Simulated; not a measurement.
# What PBE and CCSD(T) cost for C2H6BClGe

C2H6BClGe has 11 atoms, and is taken here as neutral and with spin multiplicity 1. A run at the CCSD(T)/def2-TZVPP level (267 basis functions) took 5.6 min, on 4 threads of an Arm Neoverse V1. Every run below took under ten minutes.

Neighbour distances include: Ge–C 2.01 Å, B–Ge 2.08 Å, C–Cl 1.87 Å, B–Cl 2.09 Å. Single points, run with an electronic-structure code. Each run used 4 threads of an Arm Neoverse V1.

| Method | Basis | Energy (hartree) | Correlation energy (hartree) | HOMO–LUMO gap (eV) | Dipole (D) | Wall time | Notes |
| --- | --- | --- | --- | --- | --- | --- | --- |
| PBE-D4 | def2-TZVPP (267 functions) | −2641.23080 | – | 4.50 | 1.56 | 3.8 s | also forces |
| r²SCAN-D4 | def2-TZVPP (267 functions) | −2641.77344 | – | 5.05 | 1.57 | 8.0 s | also forces |
| B3LYP-D4 | def2-TZVPP (267 functions) | −2641.95834 | – | 6.24 | 1.49 | 8.5 s | also forces |
| PBE0-D4 | def2-TZVPP (267 functions) | −2641.34070 | – | 6.67 | – | 6.0 s |  |
| ωB97X-V | def2-TZVPP (267 functions) | −2641.59242 | – | 11.13 | – | 14 s |  |
| B2PLYP | def2-TZVPP (267 functions) | −2641.27150 | – | – | – | 9.5 s | 17 frozen orbitals |
| MP2 | def2-QZVPP (510 functions) | −2640.02985 | −1.20555 | – | – | 50 s | 17 frozen orbitals |
| CCSD(T) | def2-TZVPP (267 functions) | −2639.74624 | −0.98066 | – | – | 5.6 min | 17 frozen orbitals |

With matching settings and hardware, r²SCAN-D4/def2-TZVPP took about 2.1 times as long as PBE-D4/def2-TZVPP, and B3LYP-D4/def2-TZVPP about 2.3 times. No ratio to PBE-D4/def2-TZVPP is drawn for the other higher levels, since the runs differ in settings.

The CCSD(T)/def2-TZVPP run was launched with `dft run in.yaml --threads 4 --pin off --events-out ev --progress --plain --max-ram 10444MiB`.

Times are wall-clock times, each measured once on a shared host, where other jobs can slow it. The program was a development build of December 2026, and later builds may differ in speed. Unless noted, its times include a search for a lower state from other starts. The results hold for the settings shown, and need not be converged.
